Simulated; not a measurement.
What r²SCAN and CCSD(T) cost for P2O2

P2O2 (SMILES O1P2#P1O2) has 4 atoms, and is taken here as neutral and with spin multiplicity 1. A run at the CCSD(T)/def2-TZVPP level (146 basis functions) took 24 s, on 2 threads of an Intel Xeon at 2.5 GHz (Skylake/Cascade Lake). Every run below took under a minute.

Neighbour distances: P–P 2.46 Å, P–O 1.65 Å. Single points, computed with an electronic-structure code. Hardware for each run: 2 threads of an Intel Xeon at 2.5 GHz (Skylake/Cascade Lake).

Method   Basis                       Energy (hartree)  Correlation energy (hartree)  HOMO–LUMO gap (eV)  Wall time  Notes
PBE0     def2-TZVPD (166 functions)  −832.83063        –                             3.11                7.2 s      also forces
CCSD(T)  def2-TZVPP (146 functions)  −832.08165        −0.81643                      –                   24 s       12 frozen orbitals

No ratio is drawn from the two times, since the runs differ in settings.

Another geometry was used too. Neighbour distances: P–P 2.49 Å, P–O 1.66 Å. Single point, computed with an electronic-structure code. Settings: def2-SVP (64 functions); no search from other starts. r²SCAN-D4 took 3.3 s on 2 threads of an Intel Xeon at 2.5 GHz (Skylake/Cascade Lake). Result: energy −832.68593 hartree.

The CCSD(T)/def2-TZVPP run was launched with:
    dft run input.yaml --threads 2 --pin off --max-ram 4350MiB --events-out events.jsonl --progress --plain --runs-dir runs

Times are wall-clock times, each measured once on a shared host, where other jobs can slow it. The program was a development build of December 2026, and later builds may differ in speed. Unless noted, its times include a search for a lower state from other starts. The results hold for the settings shown, and need not be converged.
